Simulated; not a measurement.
# SiH3SO: results and run times by method

SiH3SO (SMILES O[SiH2][S-]) has 6 atoms, and is taken here with a charge of −1 and with spin multiplicity 1. A run at the CCSD(T)/def2-TZVPPD level (190 basis functions) needed 29 s, on 2 threads of an Arm Neoverse V2. Every run below took under a minute.

Neighbour distances: Si–S 2.04 Å, Si–O 1.69 Å, Si–H 1.51 Å, O–H 0.96 Å. Single points, computed with an electronic-structure code. Settings: def2-TZVPPD (190 functions). Hardware for each run: 2 threads of an Arm Neoverse V2.

| Method | Energy (hartree) | Correlation energy (hartree) | HOMO–LUMO gap (eV) | Wall time | Notes |
| --- | --- | --- | --- | --- | --- |
| PBE-D4 | −764.51229 | – | – | 1.5 s |  |
| r²SCAN-D4 | −764.82317 | – | – | 3.5 s |  |
| B3LYP-D4 | −764.96273 | – | – | 2.6 s |  |
| PBE0-D4 | −764.57231 | – | 4.94 | 2.4 s |  |
| ωB97M-V | −764.84456 | – | – | 7.0 s |  |
| CCSD(T) | −763.86733 | −0.61207 | – | 29 s | 11 frozen orbitals |

On like hardware and at like settings, r²SCAN-D4 took about 2.3 times as long as PBE-D4, ωB97M-V about 4.7 times and CCSD(T) about 19 times.

The CCSD(T) run was launched with `dft run in.yaml --threads 2 --pin off --events-out ev --progress --plain --max-ram 4352MiB`.

Times are wall-clock times, each measured once on a host shared with other jobs, which makes it rough. The times of the program are those of a development build of December 2026. Unless noted, its times include a search for a lower state from other starts. The results hold for the settings shown, and need not be converged.
